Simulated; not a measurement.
# The cost of calculations on CH4AlSi

CH4AlSi has 7 atoms, and is taken here as neutral and with spin multiplicity 2. A run at the CCSD(T)/def2-TZVPP level (171 basis functions) took 89 s, on 2 threads of an Intel Xeon Platinum 8259CL (Cascade Lake).

Neighbour distances include: Al–Si 2.41 Å, Si–C 1.99 Å, Al–C 1.93 Å, Si–H 1.65 Å. Single points, computed with an electronic-structure code. Settings: def2-TZVPP (171 functions); unrestricted. Each one ran with 2 threads of an Intel Xeon Platinum 8259CL (Cascade Lake).

| Method | Energy (hartree) | Correlation energy (hartree) | Wall time | Notes |
| --- | --- | --- | --- | --- |
| PBE-D4 | −572.04763 | – | 7.5 s |  |
| r²SCAN-D4 | −572.30553 | – | 16 s |  |
| B3LYP-D4 | −572.43330 | – | 9.5 s |  |
| PBE0-D4 | −572.10108 | – | 10 s |  |
| ωB97M-V | −572.31439 | – | 22 s |  |
| CCSD(T) | −571.40151 | −0.41265 | 89 s | 11 frozen orbitals |

No ratio to PBE-D4 is drawn for the higher levels, because of different settings or searches for a lower state.

The CCSD(T) run was launched with `dft run in.yaml --threads 2 --pin off --events-out ev --progress --plain --max-ram 4352MiB`.

Times are wall-clock times, each measured once on a host shared with other jobs, which makes it rough. The times of the program are those of a development build of December 2026. Unless noted, its times include a search for a lower state from other starts. The results hold for the settings shown, and need not be converged.
